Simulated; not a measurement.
# C2H5AlClF: results and run times by method

C2H5AlClF (SMILES C[CH]1[Cl+][AlH-]1[F]) has 10 atoms, and is taken here as neutral and with spin multiplicity 1. A run at the r²SCAN-D4/def2-SVP level (103 basis functions) finished in 3.3 s, on 1 thread of an Arm Neoverse V1.

Neighbour distances include: Al–Cl 2.22 Å, C–Cl 1.89 Å, Al–F 1.65 Å, Al–C 2.01 Å. Single points, run with an electronic-structure code. Each one ran with 1 thread of an Arm Neoverse V1.

| Method | Basis | Energy (hartree) | Wall time | Notes |
| --- | --- | --- | --- | --- |
| r²SCAN-D4 | def2-SVP (103 functions) | −881.25776 | 3.3 s | no search from other starts |
| HF | STO-3G (38 functions) | −869.40863 | 0.28 s |  |

No ratio is drawn from the two times, since the runs differ in settings.

The r²SCAN-D4/def2-SVP run was launched with `dft run input.yaml --threads 1 --pin off --max-ram 2610MiB --events-out events.jsonl --progress --plain --runs-dir runs`.

Each time is the wall time of a single run on a host shared with other jobs, which makes it rough. The program was a development build of December 2026, and later builds may differ in speed. Unless noted, its times include a search for a lower state from other starts. The results hold for the settings shown, and need not be converged.
